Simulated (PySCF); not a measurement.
# How long does PBE0 take for C6H9OP?

C6H9OP (SMILES C=CP(=O)(C=C)C=C) has 17 atoms, and is taken here as neutral and with spin multiplicity 1. An NMR calculation at the PBE0/6-31G* level (134 basis functions) finished in 19 s in PySCF, on 1 thread of an Arm Neoverse V1. Every run below took under a minute.

Neighbour distances: P–O 1.50 Å, C–P 1.81 Å, C–C 1.33 Å, C–H 1.09 to 1.10 Å. NMR calculations, computed with PySCF 2.14.0 (with in-house routines). Settings: density fitting. Each run used 1 thread of an Arm Neoverse V1.

| Method | Basis | Mean C shielding (ppm) | Mean H shielding (ppm) | HOMO–LUMO gap (eV) | Wall time | Notes |
| --- | --- | --- | --- | --- | --- | --- |
| BP86 | pcSseg-1 (188 functions) | 40.7 | 24.80 | 4.39 | 37 s |  |
| PBE | pcSseg-1 (188 functions) | 40.9 | 24.72 | 4.36 | 37 s |  |
| BHandHLYP | pcSseg-1 (188 functions) | 41.7 | 24.99 | 9.08 | 27 s |  |
| PBE0 | 6-31G* (134 functions) | 66.8 | 25.66 | 6.93 | 19 s | also field gradients |
| mPW1PW91 | pcSseg-1 (188 functions) | 42.6 | 24.80 | 6.87 | 22 s |  |

On like hardware and at like settings, mPW1PW91/pcSseg-1 took about 0.60 times as long as PBE/pcSseg-1. A ratio under one can come from fewer iterations or a quieter host. No ratio to PBE/pcSseg-1 is drawn for PBE0/6-31G*, since the runs differ in settings.

Each time is the wall time of a single run on a shared host, where other jobs can slow it. The results hold for the settings shown, and need not be converged.
